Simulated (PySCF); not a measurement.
# Timings for C4H5NO: KT2 and PBE0

C4H5NO (SMILES C=CC=NC=O) has 11 atoms, and is taken here as neutral and with spin multiplicity 1. An NMR calculation at the PBE0/pcSseg-1 level (127 basis functions) finished in 8.1 s in PySCF, on 1 thread of an Arm Neoverse V2. Every run below took under ten seconds.

Neighbour distances: C–O 1.20 Å, C–N 1.26 to 1.34 Å, C–C 1.33 to 1.45 Å, C–H 1.08 to 1.11 Å. NMR calculations, run with PySCF 2.14.0 (with in-house routines). Settings: pcSseg-1 (127 functions); density fitting. Each one ran with 1 thread of an Arm Neoverse V2.

| Method | Mean C shielding (ppm) | Mean H shielding (ppm) | HOMO–LUMO gap (eV) | Wall time | Notes |
| --- | --- | --- | --- | --- | --- |
| KT2 | 42.5 | 24.45 | 3.36 | 8.7 s | continuum solvent, dichloromethane |
| PBE0 | 36.1 | 24.54 | 5.28 | 8.1 s | also field gradients |

No ratio is drawn from the two times, since the runs differ in settings.

Each time is the wall time of a single run on a shared host, where other jobs can slow it. Results belong to these settings; their convergence is not shown here.
